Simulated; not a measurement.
# How long does r²SCAN take for CoNiAs2?

The system is a crystal of composition CoNiAs2. A run at the r²SCAN level (4 atoms, 12×12×8 k mesh) finished in 45 s, on 1 thread of an Intel Xeon 6975P-C (Granite Rapids). Every run below took under a minute.

Cell: 4 atoms, space group P-3m1, edges of 3.610, 3.610 and 5.007 Å, angles of 90°, 90° and 120°, 14.13 Å³ per atom. Single points with forces and stress, computed with an electronic-structure code.
- PBE (plane waves to 420 eV with PAW; 9×9×6 mesh; spin-polarised): 16 s on 2 threads of an Arm Neoverse V1; no gap, pressure 0.1 GPa, largest force 0.012 eV/Å
- r²SCAN (plane waves to 500 eV with PAW; 12×12×8 mesh; no spin polarisation; also Bader charges and fields on a grid): 45 s on 1 thread of an Intel Xeon 6975P-C (Granite Rapids); no gap, pressure −4.1 GPa, largest force 0.004 eV/Å

No cost ratio is given, since the runs differ in hardware and settings.

The r²SCAN run was launched with `dft run input.yaml --threads 1 --pin off --max-ram 2560MiB --backend cpu --events-out ev --progress --plain --runs-dir out`.

Each time is the wall time of a single run on a host shared with other jobs, which makes it rough. The program was a development build of December 2026, and later builds may differ in speed. With spin, its times can include a search for a lower state. Some runs may not have reached the lowest state. The results hold for the settings shown, and need not be converged.
